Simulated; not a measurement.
HfPt: results and run times by method

The system is a crystal of composition HfPt. A run at the r²SCAN level (4 atoms, 10×8×10 k mesh) took 3.0 min, on 1 thread of an Arm Neoverse N1.

Cell: 4 atoms, space group Cmcm, edges of 3.370, 4.263 and 5.428 Å, angles of 90°, 108.1° and 90°, 18.53 Å³ per atom. Single points with forces, stress, Bader charges and fields on a grid, computed with an electronic-structure code. Settings: plane waves to 500 eV with PAW; a 10×8×10 k mesh; no spin polarisation. Each one ran with 1 thread of an Arm Neoverse N1.

Method  Gap (eV)  Pressure (GPa)  Largest force (eV/Å)  Wall time
PBE     none      4.7             0.126                 2.2 min
r²SCAN  none      1.3             0.083                 3.0 min

No ratio is drawn from the two times, since the runs differ in settings.

Starting cell: 4 atoms, space group Cmcm, edges of 5.435, 5.435 and 4.298 Å, angles of 90°, 90° and 144.1°, 18.62 Å³ per atom. Relaxation of cell and atoms, run with an electronic-structure code. Further output: fields on a grid. Settings: plane waves to 500 eV with PAW; a 14×14×10 k mesh; no spin polarisation. r²SCAN took 12 min on 1 thread of an Intel Xeon at 2.7 GHz. Result: relaxed volume 18.66 Å³/atom, no gap.

The r²SCAN (single point) run was launched with:
    dft run input.yaml --threads 1 --pin off --max-ram 2560MiB --backend cpu --events-out ev --progress --plain --runs-dir out

Each time is the wall time of a single run on a shared host, where other jobs can slow it. The program was a development build of December 2026, and later builds may differ in speed. Results belong to these settings; their convergence is not shown here.
